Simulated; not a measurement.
# What PBE and CCSD(T) cost for SiHF

SiHF has 3 atoms, and is taken here as neutral and with spin multiplicity 3, which need not be its ground state. A run at the CCSD(T)/def2-QZVPP level (157 basis functions) finished in 16 s, on 4 threads of an Arm Neoverse V1. Every run below took under a minute.

Neighbour distances: Si–F 1.61 Å, Si–H 1.49 Å. Single points, computed with an electronic-structure code.

| Method | Basis | Energy (hartree) | Correlation energy (hartree) | Wall time | Hardware | Notes |
| --- | --- | --- | --- | --- | --- | --- |
| PBE | cc-pVDZ (37 functions) | −389.61847 | – | 0.54 s | 1 thread, Arm Neoverse V2 | unrestricted |
| revPBE | cc-pVDZ (37 functions) | −389.77171 | – | 0.54 s | 1 thread, Arm Neoverse V2 | unrestricted |
| B97M-V | cc-pVDZ (37 functions) | −389.74905 | – | 2.3 s | 1 thread, Arm Neoverse V2 | unrestricted |
| r²SCAN | cc-pVDZ (37 functions) | −389.79959 | – | 1.4 s | 1 thread, Arm Neoverse V2 | unrestricted |
| HF | cc-pVDZ (37 functions) | −388.91138 | – | 0.18 s | 1 thread, Arm Neoverse V2 | unrestricted |
| B3LYP | cc-pVDZ (37 functions) | −389.88134 | – | 0.76 s | 1 thread, Arm Neoverse V2 | unrestricted |
| PBE0 | cc-pVDZ (37 functions) | −389.64718 | – | 0.78 s | 1 thread, Arm Neoverse V2 | unrestricted |
| ωB97M-V | cc-pVDZ (37 functions) | −389.81032 | – | 3.2 s | 1 thread, Arm Neoverse V2 | unrestricted |
| B2PLYP | cc-pVDZ (37 functions) | −389.66493 | – | 0.87 s | 1 thread, Arm Neoverse V2 | 6 frozen orbitals; unrestricted |
| RPA@PBE | cc-pVDZ (37 functions) | −389.29867 | −0.41142 | 0.69 s | 1 thread, Arm Neoverse V2 | 6 frozen orbitals; unrestricted |
| CCSD(T) | cc-pVDZ (37 functions) | −389.18192 | −0.27054 | 0.60 s | 1 thread, Arm Neoverse V2 | 6 frozen orbitals; unrestricted |
| CCSD(T) | def2-QZVPP (157 functions) | −389.37461 | −0.38390 | 16 s | 4 threads, Arm Neoverse V1 | 6 frozen orbitals; unrestricted |
| CCSDT | STO-3G (15 functions) | −384.16786 | −0.05745 | 1.2 s | 1 thread, Arm Neoverse V2 | no frozen orbitals; unrestricted; density fitting; also forces |
| CCSDT(Q) | cc-pVDZ (37 functions) | −389.18307 | −0.27168 | 12 s | 1 thread, Arm Neoverse V2 | 6 frozen orbitals; unrestricted |
| full CI | STO-3G (15 functions) | −384.16542 | – | 0.24 s | 1 thread, Arm Neoverse V2 | 6 frozen orbitals; restricted open-shell |

No ratio to PBE/cc-pVDZ is drawn for the higher levels, because of different hardware or settings or searches for a lower state. CCSDT(Q)/cc-pVDZ lies 1.15 millihartree below CCSD(T)/cc-pVDZ.

The CCSD(T)/def2-QZVPP run was launched with `dft run in.yaml --threads 4 --pin off --events-out ev --progress --plain --max-ram 9574MiB`.

Times are wall-clock times, each measured once on a shared host, where other jobs can slow it. The program was a development build of December 2026, and later builds may differ in speed. Unless noted, its times include a search for a lower state from other starts. Results belong to these settings; their convergence is not shown here.
